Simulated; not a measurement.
# What PBE and HSE06 cost for AuSn5

AuSn5 has 6 atoms, and is taken here with a charge of −1 and with spin multiplicity 3, which need not be its ground state. A run at the HSE06-D4/def2-TZVP level (290 basis functions) took 66 s, on 6 threads of an Intel Xeon at 2.5 GHz, building on an earlier run. Every run below took under five minutes.

Neighbour distances: Au–Sn 2.75 to 2.90 Å, Sn–Sn 2.83 to 3.24 Å. Single points, run with an electronic-structure code. Settings: def2-TZVP (290 functions); unrestricted; no search from other starts; core potential. Each run used 6 threads of an Intel Xeon at 2.5 GHz.
- PBE-D4 (started from an earlier run): 36 s; energy −1207.62767 hartree
- HSE06-D4 (started from an earlier run): 66 s; energy −1207.59253 hartree
- PBE0-D4: 97 s; energy −1207.59701 hartree

No ratio to PBE-D4 is drawn for HSE06-D4 or PBE0-D4, because of different settings or a start from an earlier run. The highest filled level lies above zero in at least one run, where the extra charge is then held only by the finite basis.

The HSE06-D4 run was launched with `dft run in.yaml --threads 6 --pin off --events-out ev --progress --plain --max-ram 7833MiB`.

Each time is the wall time of a single run on a host shared with other jobs, which makes it rough. The program was a development build of December 2026, and later builds may differ in speed. Results belong to these settings; their convergence is not shown here.
